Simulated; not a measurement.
# Cu3Zn: results and run times by method

Cu3Zn has 4 atoms, and is taken here as neutral and with spin multiplicity 2. A run at the CCSD(T)/def2-SVP level (124 basis functions) took 38 s, on 4 threads of an Intel Xeon at 2.7 GHz, building on an earlier run. Every run below took under a minute.

Neighbour distances: Cu–Zn 2.44 Å, Cu–Cu 2.35 to 2.46 Å. Single points, run with an electronic-structure code. Settings: unrestricted; no search from other starts; started from an earlier run. Each run used 4 threads of an Intel Xeon at 2.7 GHz.

| Method | Basis | Energy (hartree) | Correlation energy (hartree) | Dipole (D) | Wall time | Notes |
| --- | --- | --- | --- | --- | --- | --- |
| LDA | def2-TZVP (183 functions) | −6689.86806 | – | – | 3.6 s |  |
| PBE-D4 | def2-TZVP (183 functions) | −6700.03782 | – | 0.09 | 7.0 s | also forces |
| r²SCAN-D4 | def2-TZVP (183 functions) | −6700.95728 | – | – | 11 s |  |
| HF | def2-TZVP (183 functions) | −6694.58747 | – | – | 10 s |  |
| LC-ωPBE | def2-TZVP (183 functions) | −6700.09843 | – | – | 13 s |  |
| PBE0-D4 | def2-TZVP (183 functions) | −6700.02042 | – | 0.13 | 15 s | also forces |
| ωB97X-V | def2-TZVP (183 functions) | −6700.31684 | – | – | 21 s |  |
| B2PLYP | def2-TZVP (183 functions) | −6699.78753 | – | – | 12 s | 36 frozen orbitals |
| MP2 | def2-TZVP (183 functions) | −6696.31657 | −1.72910 | – | 12 s | 36 frozen orbitals |
| RPA@PBE | def2-TZVP (183 functions) | −6696.54486 | −2.14432 | – | 13 s | 36 frozen orbitals |
| CCSD(T) | def2-SVP (124 functions) | −6694.84088 | −1.18750 | – | 38 s | 36 frozen orbitals |

No ratio to PBE-D4/def2-TZVP is drawn for the higher levels, because of different settings or a start from an earlier run.

The CCSD(T)/def2-SVP run was launched with `dft run in.yaml --threads 4 --pin off --events-out ev --progress --plain --max-ram 8704MiB`.

Times are wall-clock times, each measured once on a host shared with other jobs, which makes it rough. The program was a development build of December 2026, and later builds may differ in speed. Results belong to these settings; their convergence is not shown here.
